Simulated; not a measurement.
# How long does r²SCAN take for BSiN2H4?

BSiN2H4 has 8 atoms, and is taken here with a charge of +1 and with spin multiplicity 1. A run at the r²SCAN-D4/def2-SVP level (80 basis functions) took 0.50 s, on 2 threads of an AMD EPYC 9R45 (Zen 5). Every run below took under ten seconds.

Neighbour distances: Si–N 1.58 Å, B–Si 1.88 Å, N–H 1.01 to 1.17 Å. No bond of normal length joins BSiNH and NH3, which come within 1.37 Å. Single points, computed with an electronic-structure code. Each one ran with 2 threads of an AMD EPYC 9R45 (Zen 5).
- r²SCAN-D4 (def2-SVP, 80 functions; no search from other starts): 0.50 s; energy −425.44809 hartree, HOMO–LUMO gap 0.76 eV
- HF (STO-3G, 28 functions): 0.06 s; energy −419.32542 hartree

No ratio is drawn from the two times, since the runs differ in settings.

The r²SCAN-D4/def2-SVP run was launched with `dft run input.yaml --threads 2 --pin off --max-ram 4350MiB --events-out events.jsonl --progress --plain --runs-dir runs`.

Each time is the wall time of a single run on a host shared with other jobs, which makes it rough. The times of the program are those of a development build of December 2026. Unless noted, its times include a search for a lower state from other starts. Results belong to these settings; their convergence is not shown here.
